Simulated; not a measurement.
# Timings for HfH2Se2Cl2: HF and PBE0

HfH2Se2Cl2 has 7 atoms, and is taken here with a charge of +1 and with spin multiplicity 2. A run at the PBE0/def2-SVPD level (187 basis functions) finished in 36 s, on 2 threads of an Intel Xeon Platinum 8488C (Sapphire Rapids). Every run below took under five minutes.

Neighbour distances: Hf–Se 2.54 to 2.55 Å, Hf–Cl 2.33 to 2.34 Å, Se–H 1.48 Å. Single point, run with an electronic-structure code. Settings: def2-SVPD (187 functions); unrestricted; core potential. PBE0 took 36 s on 2 threads of an Intel Xeon Platinum 8488C (Sapphire Rapids). Result: energy −5770.89424 hartree.

Another geometry was used too. Neighbour distances: Hf–Se 2.54 to 2.55 Å, Hf–Cl 2.32 to 2.33 Å, Se–H 1.48 Å. Single point with forces, run with an electronic-structure code. Settings: def2-TZVPD (267 functions); unrestricted; core potential. HF took 2.3 min on 4 threads of an Arm Neoverse V1. Result: energy −5767.31562 hartree.

The PBE0/def2-SVPD run was launched with `dft run input.yaml --threads 2 --pin off --max-ram 6090MiB --events-out events.jsonl --progress --plain --runs-dir runs`.

Times are wall-clock times, each measured once on a shared host, where other jobs can slow it. The times of the program are those of a development build of December 2026. Unless noted, its times include a search for a lower state from other starts. The results hold for the settings shown, and need not be converged.
